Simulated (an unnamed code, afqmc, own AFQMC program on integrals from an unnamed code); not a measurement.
CH8NOSiTi: results and run times by method

CH8NOSiTi has 13 atoms, and is taken here as neutral and with spin multiplicity 4, which need not be its ground state. A run at the CCSD(T)/def2-TZVPP level (311 basis functions) needed 1.7 min in the unnamed code, on one NVIDIA H100 GPU and 1 thread of an AMD EPYC 7R13 (Zen 3).

Neighbour distances include: Ti–O 1.85 Å, Ti–N 1.94 Å, Ti–C 2.58 Å, Si–O 1.64 Å. Single points, run with the unnamed code. Settings: unrestricted. Each run used one NVIDIA H100 GPU and 1 thread of an AMD EPYC 7R13 (Zen 3).

Method   Basis                       Energy (hartree)  Correlation energy (hartree)  Wall time  Notes
PBE      def2-TZVP (223 functions)   −1311.35335       –                             11 s
r²SCAN   def2-TZVP (223 functions)   −1311.79511       –                             9.5 s
B3LYP    def2-TZVP (223 functions)   −1311.99235       –                             11 s
PBE0     def2-TZVP (223 functions)   −1311.41537       –                             13 s
ωB97M-V  def2-TZVP (223 functions)   −1311.77327       –                             33 s
B2PLYP   def2-TZVP (223 functions)   −1311.42483       –                             18 s       17 frozen orbitals
MP2      def2-QZVPP (574 functions)  −1310.26392       −0.88497                      24 s       17 frozen orbitals
CCSD(T)  def2-TZVPP (311 functions)  −1310.25983       −0.91455                      1.7 min    17 frozen orbitals

No ratio to PBE/def2-TZVP is drawn for the higher levels, because of different settings or searches for a lower state.

The geometry is the same as above. Single point, computed with afqmc (an in-house AFQMC program). Settings: def2-SVP (131 functions); unrestricted; 31 correlated electrons; integrals made beforehand. AFQMC/HF (phaseless, with the HF trial state; statistical error 2.46 millihartree) result: energy −1309.65415 hartree.

The CCSD(T)/def2-TZVPP run was launched with:
    dft run in.yaml --threads 1 --pin off --events-out ev --progress --plain --max-ram 15360MiB --backend cuda --devices 0, --max-vram 18GiB

Each time is the wall time of a single run on a host shared with other jobs, which makes it rough. Other jobs may have used the GPU too. The times of the unnamed code are those of a development build of December 2026. Unless noted, its times include a search for a lower state from other starts. The results hold for the settings shown, and need not be converged.
